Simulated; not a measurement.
# Li2Ni at 2 levels of theory: results, times and hardware

The system is a crystal of composition Li2Ni. A relaxation of cell and atoms at the r²SCAN level (3 atoms, 12×12×16 k mesh) took 8.5 min, on 1 thread of an Arm Neoverse V1. Every run below took under ten minutes.

Starting cell: 3 atoms, space group P6/mmm, edges of 4.120, 4.120 and 2.609 Å, angles of 90°, 90° and 120°, 12.78 Å³ per atom. Relaxation of cell and atoms, run with an electronic-structure code. Further output: populations. Settings: plane waves to 500 eV with PAW; a 12×12×16 k mesh; spin-polarised. r²SCAN took 8.5 min on 1 thread of an Arm Neoverse V1. Result: relaxed volume 12.44 Å³/atom, no gap, net moment 0.43 μB.

Starting cell: 3 atoms, space group P6/mmm, edges of 4.093, 4.093 and 2.594 Å, angles of 90°, 90° and 120°, 12.54 Å³ per atom. Relaxation of cell and atoms, run with an electronic-structure code. Settings: plane waves to 420 eV with PAW; a 12×12×16 k mesh; no spin polarisation. PBEsol took 36 s on 1 thread of an Arm Neoverse V2. Result: relaxed volume 12.03 Å³/atom, no gap.

The r²SCAN run was launched with `dft run input.yaml --threads 1 --pin off --max-ram 2560MiB --backend cpu --events-out ev --progress --plain --runs-dir out`.

Times are wall-clock times, each measured once on a shared host, where other jobs can slow it. The program was a development build of December 2026, and later builds may differ in speed. With spin, its times can include a search for a lower state. Some runs may not have reached the lowest state. Results belong to these settings; their convergence is not shown here.
